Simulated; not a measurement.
# How long does CCSD(T) take for CClGaGe?

CClGaGe has 4 atoms, and is taken here with a charge of +1 and with spin multiplicity 2. A run at the CCSD(T)/def2-SVP level (96 basis functions) finished in 44 s, on 2 threads of an Intel Xeon Platinum 8259CL (Cascade Lake).

Neighbour distances: Ge–C 1.83 Å, Ga–C 2.43 Å, C–Cl 1.67 Å. Single points, run with an electronic-structure code. Settings: unrestricted. Hardware for each run: 2 threads of an Intel Xeon Platinum 8259CL (Cascade Lake).

| Method | Basis | Energy (hartree) | Correlation energy (hartree) | Wall time | Notes |
| --- | --- | --- | --- | --- | --- |
| PBE0 | def2-TZVPD (191 functions) | −4499.14098 | – | 36 s | also forces |
| MP2 | def2-TZVPP (169 functions) | −4496.41645 | −0.71869 | 99 s | 24 frozen orbitals |
| CCSD(T) | def2-SVP (96 functions) | −4495.64669 | −0.66807 | 44 s | 24 frozen orbitals |

No ratio to PBE0/def2-TZVPD is drawn for MP2/def2-TZVPP or CCSD(T)/def2-SVP, since the runs differ in settings. ⟨S²⟩ of the unrestricted determinant reaches 0.95, against 0.75 for a pure spin state.

The CCSD(T)/def2-SVP run was launched with `dft run input.yaml --threads 2 --pin off --max-ram 4350MiB --events-out events.jsonl --progress --plain --runs-dir runs`.

Times are wall-clock times, each measured once on a host shared with other jobs, which makes it rough. The times of the program are those of a development build of December 2026. Unless noted, its times include a search for a lower state from other starts. Results belong to these settings; their convergence is not shown here.
